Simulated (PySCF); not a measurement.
# What B3LYP and PBE0 cost for C5H5NS2

C5H5NS2 (SMILES C=Cc1sncc1S) has 13 atoms, and is taken here as neutral and with spin multiplicity 1. An NMR calculation at the PBE0/pcSseg-1 level (175 basis functions) took 57 s in PySCF, on 1 thread of an Intel Xeon at 2.5 GHz. Every run below took under five minutes.

Neighbour distances include: N–S 1.63 Å, C–S 1.74 to 1.76 Å, C–N 1.30 Å, C–C 1.33 to 1.43 Å. NMR calculation, run with PySCF 2.14.0 (with in-house routines). Settings: pcSseg-1 (175 functions); density fitting. PBE0 took 57 s on 1 thread of an Intel Xeon at 2.5 GHz. Result: mean C shielding 45.1 ppm, mean H shielding 25.61 ppm, HOMO–LUMO gap 4.71 eV.

Another geometry was used too. Neighbour distances include: N–S 1.66 Å, C–S 1.73 to 1.74 Å, C–N 1.30 Å, C–C 1.33 to 1.44 Å. NMR calculation, run with PySCF 2.14.0 (with in-house routines). Settings: pcSseg-1 (175 functions); density fitting; continuum solvent, acetonitrile. B3LYP took 76 s on 1 thread of an Intel Xeon at 2.5 GHz. Result: mean C shielding 37.9 ppm, mean H shielding 25.37 ppm, HOMO–LUMO gap 4.28 eV.

Times are wall-clock times, each measured once on a shared host, where other jobs can slow it. Results belong to these settings; their convergence is not shown here.
